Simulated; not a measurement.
# ZrGaBr at 2 levels of theory: results, times and hardware

The system is a crystal of composition ZrGaBr. A relaxation of cell and atoms at the r²SCAN level (6 atoms, 10×10×4 k mesh) finished in 4.0 min, on 1 thread of an Arm Neoverse V1.

Starting cell: 6 atoms, space group P4/nmm, edges of 3.629, 3.629 and 10.185 Å, angles of 90°, 22.36 Å³ per atom. Relaxation of cell and atoms, run with an electronic-structure code. Settings: plane waves to 500 eV with PAW; a 10×10×4 k mesh; no spin polarisation. r²SCAN took 4.0 min on 1 thread of an Arm Neoverse V1. Result: relaxed volume 22.34 Å³/atom, no gap.

Starting cell: 6 atoms, space group P4/nmm, edges of 3.592, 3.592 and 9.850 Å, angles of 90°, 21.19 Å³ per atom. Relaxation of cell and atoms, computed with an electronic-structure code. Settings: plane waves to 420 eV with PAW; a 10×10×4 k mesh; no spin polarisation. PBEsol took 56 s on 1 thread of an Intel Xeon 6975P-C (Granite Rapids). Result: relaxed volume 21.28 Å³/atom, no gap.

The r²SCAN run was launched with `dft run input.yaml --threads 1 --pin off --max-ram 2560MiB --backend cpu --events-out ev --progress --plain --runs-dir out`.

Times are wall-clock times, each measured once on a shared host, where other jobs can slow it. The program was a development build of December 2026, and later builds may differ in speed. Results belong to these settings; their convergence is not shown here.
